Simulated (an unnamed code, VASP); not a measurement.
# BeSnSb2: results and run times by method

The system is a crystal of composition BeSnSb2. A run at the HSE06 level (4 atoms, 4×4×4 k mesh) took 73 s in the unnamed code, on 4 threads of an Arm Neoverse N1.

Cell: 4 atoms, space group R3m, edges of 7.527 Å, angles of 33.1°, 28.33 Å³ per atom. Single points with forces and stress, computed with the unnamed code. Settings: no spin polarisation.

| Method | Basis | k mesh | Gap (eV) | Pressure (GPa) | Largest force (eV/Å) | Wall time | Hardware | Notes |
| --- | --- | --- | --- | --- | --- | --- | --- | --- |
| PBE | PAW, 420 eV | 8×8×8 | none | 1.1 | 0.260 | 15 s | 2 threads, Arm Neoverse V1 | also bands on a path |
| r²SCAN | PAW, 500 eV | 6×6×6 | none | 0.0 | 0.003 | 16 s | 2 threads, Arm Neoverse V1 |  |
| HSE06 | PAW, 420 eV | 4×4×4 | none | −0.4 | 0.057 | 73 s | 4 threads, Arm Neoverse N1 |  |

No ratio to PBE is drawn for r²SCAN or HSE06, since the runs differ in hardware or settings.

Starting cell: 4 atoms, space group R3m, edges of 7.578 Å, angles of 33.1°, 28.85 Å³ per atom. Relaxations of cell and atoms, computed with VASP 6.6.1. Settings: a 6×6×6 k mesh; no spin polarisation.

| Method | Basis | Relaxed volume (Å³/atom) | Gap (eV) |
| --- | --- | --- | --- |
| LDA | PAW (Be, Sb, Sn_d), 600 eV | 27.06 | none |
| r²SCAN | PAW (Be, Sb, Sn_d), 660 eV | 28.40 | none |

Starting cell: 4 atoms, space group R3m, edges of 7.527 Å, angles of 33.1°, 28.33 Å³ per atom. Relaxation of cell and atoms, run with the unnamed code. Settings: plane waves to 420 eV with PAW; a 4×4×4 k mesh; no spin polarisation. HSE06 took 6.4 min on 2 threads of an Arm Neoverse V1. Result: relaxed volume 28.14 Å³/atom, gap 0.03 eV.

The HSE06 (single point) run was launched with `dft run input.yaml --threads 4 --pin off --max-ram 3686MiB --backend cpu --events-out ev --progress --plain --runs-dir out`.

Each time is the wall time of a single run on a host shared with other jobs, which makes it rough. The unnamed code was a development build of December 2026, and later builds may differ in speed. Gaps are read on the k mesh, which can miss the band edges. Results belong to these settings; their convergence is not shown here.
